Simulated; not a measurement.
# The cost of calculations on C3H5AlF2

C3H5AlF2 has 11 atoms, and is taken here as neutral and with spin multiplicity 1. A run at the CCSD(T)/def2-TZVPP level (267 basis functions) needed 3.5 min, on 4 threads of an Arm Neoverse V2. Every run below took under five minutes.

Neighbour distances: Al–F 1.64 to 1.65 Å, Al–C 1.94 to 2.32 Å, C–C 1.34 to 1.49 Å, C–H 1.08 to 1.09 Å. Single points, computed with an electronic-structure code. Each one ran with 4 threads of an Arm Neoverse V2.

| Method | Basis | Energy (hartree) | Correlation energy (hartree) | HOMO–LUMO gap (eV) | Dipole (D) | Wall time | Notes |
| --- | --- | --- | --- | --- | --- | --- | --- |
| BLYP-D4 | def2-TZVPP (267 functions) | −559.67665 | – | 4.31 | – | 2.0 s |  |
| revPBE-D4 | def2-TZVPP (267 functions) | −559.58861 | – | 4.38 | – | 2.0 s |  |
| B97M-V | def2-TZVPP (267 functions) | −559.60199 | – | 4.80 | – | 9.0 s |  |
| r²SCAN-D4 | def2-TZVPP (267 functions) | −559.55236 | – | 4.77 | 2.63 | 5.0 s | also forces |
| CAM-B3LYP-D4 | def2-TZVPP (267 functions) | −559.63032 | – | 8.69 | – | 3.4 s |  |
| HSE06-D4 | def2-TZVPP (267 functions) | −559.26075 | – | 5.59 | – | 3.0 s |  |
| PBE0-D4 | def2-TZVPP (267 functions) | −559.28236 | – | 6.36 | – | 2.9 s |  |
| B2PLYP | def2-TZVPP (267 functions) | −559.40259 | – | – | – | 5.5 s | 10 frozen orbitals |
| MP2 | def2-QZVPP (505 functions) | −558.77877 | −1.16019 | – | – | 23 s | 10 frozen orbitals |
| RPA@PBE | def2-TZVPP (267 functions) | −559.21690 | −1.68765 | – | – | 6.0 s | 10 frozen orbitals |
| CCSD(T) | def2-TZVPP (267 functions) | −558.73725 | −1.14128 | – | – | 3.5 min | 10 frozen orbitals |

With matching settings and hardware, B2PLYP/def2-TZVPP took about 2.8 times as long as BLYP-D4/def2-TZVPP, RPA@PBE/def2-TZVPP about 3.0 times and CCSD(T)/def2-TZVPP about 100 times. No ratio to BLYP-D4/def2-TZVPP is drawn for r²SCAN-D4/def2-TZVPP or MP2/def2-QZVPP, since the runs differ in settings.

The CCSD(T)/def2-TZVPP run was launched with `dft run in.yaml --threads 4 --pin off --events-out ev --progress --plain --max-ram 10444MiB`.

Times are wall-clock times, each measured once on a shared host, where other jobs can slow it. The program was a development build of December 2026, and later builds may differ in speed. Unless noted, its times include a search for a lower state from other starts. The results hold for the settings shown, and need not be converged.
